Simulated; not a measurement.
BSiN: results and run times by method

BSiN has 3 atoms, and is taken here as neutral and with spin multiplicity 5, which need not be its ground state. A run at the CCSD(T)/def2-QZVPP level (184 basis functions) needed 46 s, on 4 threads of an Arm Neoverse V1. Every run below took under a minute.

Neighbour distances: Si–N 1.61 Å, B–Si 1.86 Å. Single points, run with an electronic-structure code.

Method    Basis                       Energy (hartree)  Correlation energy (hartree)  Wall time  Hardware                                            Notes
PBE       cc-pVDZ (46 functions)      −368.54615        –                             2.6 s      1 thread, Arm Neoverse V2                           unrestricted
r²SCAN    cc-pVDZ (46 functions)      −368.73239        –                             3.3 s      1 thread, Arm Neoverse V2                           unrestricted
HF        cc-pVDZ (46 functions)      −367.82567        –                             0.81 s     1 thread, Arm Neoverse V2                           unrestricted
B3LYP     cc-pVDZ (46 functions)      −368.80562        –                             1.2 s      1 thread, Arm Neoverse V2                           unrestricted
PBE0      cc-pVDZ (46 functions)      −368.57287        –                             1.2 s      1 thread, Arm Neoverse V2                           unrestricted
ωB97M-V   cc-pVDZ (46 functions)      −368.73967        –                             5.5 s      1 thread, Arm Neoverse V2                           unrestricted
B2PLYP    cc-pVDZ (46 functions)      −368.58215        –                             2.4 s      1 thread, Arm Neoverse V2                           7 frozen orbitals; unrestricted
MP2       cc-pVDZ (46 functions)      −368.07236        −0.25616                      2.3 s      1 thread, Arm Neoverse V2                           no frozen orbitals; restricted open-shell
RPA@PBE   cc-pVDZ (46 functions)      −368.24005        −0.45091                      3.8 s      1 thread, Arm Neoverse V2                           7 frozen orbitals; unrestricted
CCSD(T)   cc-pVDZ (46 functions)      −368.10578        −0.28011                      4.5 s      1 thread, Arm Neoverse V2                           7 frozen orbitals; unrestricted
CCSD(T)   def2-TZVPP (104 functions)  −368.20254        −0.34149                      11 s       1 × NVIDIA H100 + 2 threads, AMD EPYC 7R13 (Zen 3)  7 frozen orbitals; unrestricted
CCSD(T)   def2-QZVPP (184 functions)  −368.23454        −0.36167                      46 s       4 threads, Arm Neoverse V1                          7 frozen orbitals; unrestricted
CCSDT     STO-3G (19 functions)       −363.53205        −0.12764                      4.8 s      1 thread, Arm Neoverse V2                           no frozen orbitals; unrestricted
CCSDT(Q)  cc-pVDZ (46 functions)      −368.11020        −0.28453                      33 s       1 thread, Arm Neoverse V2                           7 frozen orbitals; unrestricted

No ratio to PBE/cc-pVDZ is drawn for the higher levels, because of different hardware or settings or searches for a lower state. ⟨S²⟩ of the unrestricted determinant reaches 6.37, against 6.00 for a pure spin state. CCSDT(Q)/cc-pVDZ lies 4.42 millihartree below CCSD(T)/cc-pVDZ. The T1 diagnostic reaches 0.047, so coupled cluster is less dependable here than usual.

The CCSD(T)/def2-QZVPP run was launched with:
    dft run in.yaml --threads 4 --pin off --events-out ev --progress --plain --max-ram 9574MiB

Each time is the wall time of a single run on a shared host, where other jobs can slow it. Other jobs may have used the GPU too. The times of the program are those of a development build of December 2026. Unless noted, its times include a search for a lower state from other starts. Results belong to these settings; their convergence is not shown here.
